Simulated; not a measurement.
# The cost of calculations on Cu3Sn3

Cu3Sn3 has 6 atoms, and is taken here as neutral and with spin multiplicity 2. A run at the PBE-QIDH/def2-SVP level (171 basis functions) took 19 s, on 4 threads of an Intel Xeon at 2.6 GHz, building on an earlier run. Every run below took under a minute.

Neighbour distances: Sn–Sn 2.76 to 3.25 Å, Cu–Sn 2.54 to 2.59 Å, Cu–Cu 2.45 Å. Single points, computed with an electronic-structure code. Settings: def2-SVP (171 functions); unrestricted; no search from other starts; core potential; started from an earlier run. Each run used 4 threads of an Intel Xeon at 2.6 GHz.

| Method | Energy (hartree) | Dipole (D) | Wall time | Notes |
| --- | --- | --- | --- | --- |
| PBE-D4 | −5563.20214 | 2.21 | 6.0 s | also forces |
| r²SCAN-D4 | −5564.12760 | – | 13 s |  |
| BHLYP-D4 | −5563.52454 | – | 13 s |  |
| PBE0-D4 | −5563.20798 | – | 14 s |  |
| PBE-QIDH | −5561.38972 | – | 19 s | 39 frozen orbitals |

No ratio to PBE-D4 is drawn for the higher levels, since the runs differ in settings.

The PBE-QIDH run was launched with `dft run in.yaml --threads 4 --pin off --events-out ev --progress --plain --max-ram 4787MiB`.

Each time is the wall time of a single run on a host shared with other jobs, which makes it rough. The program was a development build of December 2026, and later builds may differ in speed. The results hold for the settings shown, and need not be converged.
